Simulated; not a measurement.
What PBE and CCSD(T) cost for CH5BN2O

CH5BN2O (SMILES N=COBN) has 10 atoms, and is taken here as neutral and with spin multiplicity 1. A run at the CCSD(T)/def2-TZVPP level (225 basis functions) needed 2.9 min, on 2 threads of an Arm Neoverse V1.

Neighbour distances include: C–O 1.33 Å, C–N 1.26 Å, B–O 1.40 Å, B–N 1.38 Å. Single points, computed with an electronic-structure code. Each one ran with 2 threads of an Arm Neoverse V1.

Method      Basis                       Energy (hartree)  Correlation energy (hartree)  HOMO–LUMO gap (eV)  Dipole (D)  Wall time  Notes
LDA         def2-TZVPP (225 functions)  −248.79816        –                             5.35                –           1.6 s
revPBE-D4   def2-TZVPP (225 functions)  −250.81809        –                             5.50                –           3.0 s
B97M-V      def2-TZVPP (225 functions)  −250.84465        –                             6.16                –           13 s
r²SCAN-D4   def2-TZVPP (225 functions)  −250.73815        –                             6.01                1.18        7.0 s      also forces
HSE06-D4    def2-TZVPP (225 functions)  −250.57564        –                             7.12                –           3.9 s
PBE0-D4     def2-TZVPP (225 functions)  −250.58894        –                             7.91                –           3.4 s
r²SCAN0-D4  def2-TZVPP (225 functions)  −250.70479        –                             8.28                –           6.5 s
B2PLYP      def2-TZVPP (225 functions)  −250.68384        –                             –                   –           7.5 s      5 frozen orbitals
MP2         def2-QZVPP (435 functions)  −250.39481        −0.96989                      –                   –           30 s       5 frozen orbitals
RPA@PBE     def2-TZVPP (225 functions)  −250.79390        −1.43638                      –                   –           8.5 s      5 frozen orbitals
CCSD(T)     def2-TZVPP (225 functions)  −250.38157        −0.96857                      –                   –           2.9 min    5 frozen orbitals

With matching settings and hardware, B2PLYP/def2-TZVPP took about 4.6 times as long as LDA/def2-TZVPP, RPA@PBE/def2-TZVPP about 5.2 times and CCSD(T)/def2-TZVPP about 110 times. No ratio to LDA/def2-TZVPP is drawn for r²SCAN-D4/def2-TZVPP or MP2/def2-QZVPP, since the runs differ in settings.

Neighbour distances at the start include: C–O 1.40 Å, C–N 1.23 Å, B–O 1.46 Å, B–N 1.56 Å. Geometry optimisations, computed with an electronic-structure code. Each one ran with 2 threads of an Arm Neoverse V1.

Method     Basis                       Energy (hartree)  Dipole (D)  Wall time
PBE-D4     def2-SVP (95 functions)     −250.28926        1.57        20 s
r²SCAN-D4  def2-mTZVP (115 functions)  −250.71180        1.26        42 s
B3LYP-D4   def2-SVP (95 functions)     −250.59986        1.51        25 s

No ratio to PBE-D4/def2-SVP is drawn for r²SCAN-D4/def2-mTZVP or B3LYP-D4/def2-SVP, since the runs differ in settings.

The CCSD(T)/def2-TZVPP run was launched with:
    dft run in.yaml --threads 2 --pin off --events-out ev --progress --plain --max-ram 4352MiB

Times are wall-clock times, each measured once on a shared host, where other jobs can slow it. The times of the program are those of a development build of December 2026. Unless noted, its times include a search for a lower state from other starts. Results belong to these settings; their convergence is not shown here.
